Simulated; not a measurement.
# The cost of calculations on SF

SF has 2 atoms, and is taken here with a charge of −1 and with spin multiplicity 3, which need not be its ground state. A run at the CCSD(T)/def2-QZVPPD level (139 basis functions) took 62 s, on 2 threads of an Intel Xeon at 2.5 GHz (Skylake/Cascade Lake).

Neighbour distances: S–F 1.59 Å. Single points, run with an electronic-structure code. Settings: unrestricted. Each one ran with 2 threads of an Intel Xeon at 2.5 GHz (Skylake/Cascade Lake).

| Method | Basis | Energy (hartree) | Correlation energy (hartree) | Wall time | Notes |
| --- | --- | --- | --- | --- | --- |
| PBE-D4 | def2-TZVPPD | −497.75567 | – | 11 s |  |
| r²SCAN-D4 | def2-TZVPPD | −497.94280 | – | 18 s |  |
| B3LYP-D4 | def2-TZVPPD | −498.03286 | – | 3.0 s |  |
| PBE0-D4 | def2-TZVPPD | −497.77652 | – | 3.1 s |  |
| ωB97M-V | def2-TZVPPD | −497.95996 | – | 6.7 s |  |
| B2PLYP | def2-TZVPPD | −497.82984 | – | 5.8 s | 6 frozen orbitals |
| CCSD(T) | def2-TZVPPD | −497.38138 | −0.45237 | 21 s | 6 frozen orbitals |
| CCSD(T) | def2-QZVPPD (139 functions) | −497.43428 | −0.48697 | 62 s | 6 frozen orbitals |

No ratio to PBE-D4/def2-TZVPPD is drawn for the higher levels, because of different settings or searches for a lower state. The T1 diagnostic reaches 0.063, so coupled cluster is less dependable here than usual.

The CCSD(T)/def2-QZVPPD run was launched with `dft run input.yaml --threads 2 --pin off --max-ram 5120MiB --backend cpu --events-out ev --progress --plain --runs-dir out`.

Each time is the wall time of a single run on a host shared with other jobs, which makes it rough. The times of the program are those of a development build of December 2026. Unless noted, its times include a search for a lower state from other starts. The results hold for the settings shown, and need not be converged.
